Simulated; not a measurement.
# C3H9BClP at 3 levels of theory: results, times and hardware

C3H9BClP (SMILES C=CC[BH-]([PH3+])Cl) has 15 atoms, and is taken here as neutral and with spin multiplicity 1. A run at the CCSD(T)/def2-SVP level (137 basis functions) needed 17 s, on 4 threads of an Arm Neoverse V1.

Neighbour distances include: B–Cl 1.87 Å, B–P 2.00 Å, C–C 1.34 to 1.50 Å, B–C 1.62 Å. Single points, run with an electronic-structure code. Each run used 4 threads of an Arm Neoverse V1.
- MP2 (def2-TZVPP, 334 functions; 14 frozen orbitals): 8.1 s; energy −944.81954 hartree, correlation energy −0.97685 hartree
- CCSD(T) (def2-SVP, 137 functions; 14 frozen orbitals): 17 s; energy −944.29435 hartree, correlation energy −0.88201 hartree

No ratio is drawn from the two times, since the runs differ in settings.

Another geometry was used too. Neighbour distances include: B–Cl 1.88 Å, B–P 1.94 Å, C–C 1.32 to 1.49 Å, B–C 1.63 Å. Single point, run with an electronic-structure code. Settings: def2-SVP (137 functions); no search from other starts. r²SCAN-D4 took 1.9 s on 4 threads of an Arm Neoverse V1. Result: energy −945.63123 hartree.

The CCSD(T)/def2-SVP run was launched with `dft run input.yaml --threads 4 --pin off --max-ram 7830MiB --events-out events.jsonl --progress --plain --runs-dir runs`.

Each time is the wall time of a single run on a shared host, where other jobs can slow it. The times of the program are those of a development build of December 2026. Unless noted, its times include a search for a lower state from other starts. The results hold for the settings shown, and need not be converged.
